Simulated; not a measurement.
# Ge2SiH6 at 2 levels of theory: results, times and hardware

Ge2SiH6 has 9 atoms, and is taken here as neutral and with spin multiplicity 1. A run at the r²SCAN-D4/def2-SVP level (112 basis functions) took 1.2 s, on 2 threads of an Intel Xeon 6975P-C (Granite Rapids). Every run below took under ten seconds.

Neighbour distances: Ge–Ge 2.78 Å, Ge–Si 2.53 to 2.61 Å, Ge–H 1.63 to 1.89 Å, Si–H 1.47 to 1.48 Å. Single points, computed with an electronic-structure code. Each one ran with 2 threads of an Intel Xeon 6975P-C (Granite Rapids).
- r²SCAN-D4 (def2-SVP, 112 functions; no search from other starts): 1.2 s; energy −4446.38681 hartree, HOMO–LUMO gap 2.31 eV
- HF (STO-3G, 51 functions): 0.24 s; energy −4392.44450 hartree

No ratio is drawn from the two times, since the runs differ in settings.

The r²SCAN-D4/def2-SVP run was launched with `dft run input.yaml --threads 2 --pin off --max-ram 4350MiB --events-out events.jsonl --progress --plain --runs-dir runs`.

Each time is the wall time of a single run on a host shared with other jobs, which makes it rough. The program was a development build of December 2026, and later builds may differ in speed. Unless noted, its times include a search for a lower state from other starts. Results belong to these settings; their convergence is not shown here.
